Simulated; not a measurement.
How long does B3LYP take for CHBCl2?

CHBCl2 has 5 atoms, and is taken here as neutral and with spin multiplicity 1. A run at the B3LYP-D4/def2-TZVPP level (160 basis functions) took 1.8 s, on 2 threads of an Intel Xeon Platinum 8581C (Emerald Rapids).

Neighbour distances: Cl–Cl 2.38 Å, B–Cl 1.65 Å, B–C 1.34 Å, C–H 1.07 Å. Single points, computed with an electronic-structure code. Settings: def2-TZVPP (160 functions). Hardware for each run: 2 threads of an Intel Xeon Platinum 8581C (Emerald Rapids).

Method     Energy (hartree)  HOMO–LUMO gap (eV)  Wall time
PBE-D4     −983.39247        –                   2.2 s
r²SCAN-D4  −983.74270        –                   2.1 s
B3LYP-D4   −983.88263        –                   1.8 s
PBE0-D4    −983.44711        2.03                1.8 s
ωB97M-V    −983.74336        –                   9.0 s

On like hardware and at like settings, r²SCAN-D4 took about as long as PBE-D4, and ωB97M-V about 4.0 times as long.

The B3LYP-D4 run was launched with:
    dft run in.yaml --threads 2 --pin off --events-out ev --progress --plain --max-ram 4352MiB

Each time is the wall time of a single run on a shared host, where other jobs can slow it. The times of the program are those of a development build of December 2026. Unless noted, its times include a search for a lower state from other starts. The results hold for the settings shown, and need not be converged.
